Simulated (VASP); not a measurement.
# Timings for HfMoTe6: PBE and r²SCAN

The system is a crystal of composition HfMoTe6. A run at the r²SCAN level (8 atoms, 6×6×10 k mesh) took 32 min in VASP, with 1 MPI rank on an AMD EPYC (Zen 5).

Cell: 8 atoms, space group P-6m2, edges of 10.940, 10.940 and 3.174 Å, angles of 90°, 90° and 120°, 41.12 Å³ per atom. Single points with forces and stress, run with VASP 6.6.1. Settings: a 6×6×10 k mesh; no spin polarisation.
- PBE (plane waves to 500 eV with PAW (Hf_pv, Mo_sv, Te)): 11 min with 1 MPI rank on an Intel Xeon; no gap, pressure −0.1 GPa, largest force 0.024 eV/Å
- r²SCAN (plane waves to 550 eV with PAW (Hf_pv, Mo_sv, Te)): 32 min with 1 MPI rank on an AMD EPYC (Zen 5); no gap, pressure −0.7 GPa, largest force 0.155 eV/Å

No ratio is drawn from the two times, since the runs differ in hardware and settings. The time of r²SCAN includes a first step with PBE, which took 8.9 min.

Each step of the r²SCAN run was launched with `mpirun -np 1 vasp_std > vasp.out`.

Times are wall-clock times, each measured once on a shared host, where other jobs can slow it. The results hold for the settings shown, and need not be converged.
